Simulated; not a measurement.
What HF and PBE0 cost for KHBr

KHBr has 3 atoms, and is taken here with a charge of −1 and with spin multiplicity 1. A run at the PBE0-D4/def2-SVPD level (76 basis functions) took 2.3 s, on 1 thread of an Arm Neoverse V2. Every run below took under ten seconds.

Neighbour distances: K–Br 3.81 Å. No bond of normal length joins H and KBr, which come within 3.22 Å. Single points with forces, computed with an electronic-structure code.

Method   Basis                       Energy (hartree)  Wall time  Hardware
HF       def2-TZVPD (102 functions)  −3172.20354       2.9 s      1 thread, Arm Neoverse N1
PBE0-D4  def2-SVPD (76 functions)    −3173.88679       2.3 s      1 thread, Arm Neoverse V2

No ratio is drawn from the two times, since the runs differ in hardware and settings.

The PBE0-D4/def2-SVPD run was launched with:
    dft run input.yaml --threads 1 --pin off --max-ram 2560MiB --backend cpu --events-out ev --progress --plain --runs-dir out

Each time is the wall time of a single run on a shared host, where other jobs can slow it. The times of the program are those of a development build of December 2026. Unless noted, its times include a search for a lower state from other starts. Results belong to these settings; their convergence is not shown here.
